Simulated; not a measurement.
# How long does CCSD(T) take for C5H5NSSi?

C5H5NSSi (SMILES N#Cc1csc([SiH3])c1) has 13 atoms, and is taken here as neutral and with spin multiplicity 1. A run at the CCSD(T)/def2-SVP level (145 basis functions) finished in 79 s, on 2 threads of an Intel Xeon at 2.5 GHz (Skylake/Cascade Lake). Every run below took under five minutes.

Neighbour distances include: C–S 1.70 to 1.73 Å, Si–C 1.87 Å, C–N 1.16 Å, C–C 1.38 to 1.43 Å. Single points, run with an electronic-structure code. Each one ran with 2 threads of an Intel Xeon at 2.5 GHz (Skylake/Cascade Lake).

| Method | Basis | Energy (hartree) | Correlation energy (hartree) | Wall time | Notes |
| --- | --- | --- | --- | --- | --- |
| MP2 | def2-TZVPP (340 functions) | −934.51436 | −1.26089 | 49 s | 16 frozen orbitals |
| CCSD(T) | def2-SVP (145 functions) | −933.85565 | −1.12289 | 79 s | 16 frozen orbitals |

No ratio is drawn from the two times, since the runs differ in settings.

Another geometry was used too. Neighbour distances include: C–S 1.71 to 1.74 Å, Si–C 1.88 Å, C–N 1.15 Å, C–C 1.36 to 1.42 Å. Single point, run with an electronic-structure code. Settings: def2-SVP (145 functions); no search from other starts. r²SCAN-D4 took 3.0 s on 2 threads of an Intel Xeon at 2.7 GHz. Result: energy −935.35310 hartree, HOMO–LUMO gap 4.44 eV.

The CCSD(T)/def2-SVP run was launched with `dft run input.yaml --threads 2 --pin off --max-ram 5220MiB --events-out events.jsonl --progress --plain --runs-dir runs`.

Times are wall-clock times, each measured once on a shared host, where other jobs can slow it. The program was a development build of December 2026, and later builds may differ in speed. Unless noted, its times include a search for a lower state from other starts. Results belong to these settings; their convergence is not shown here.
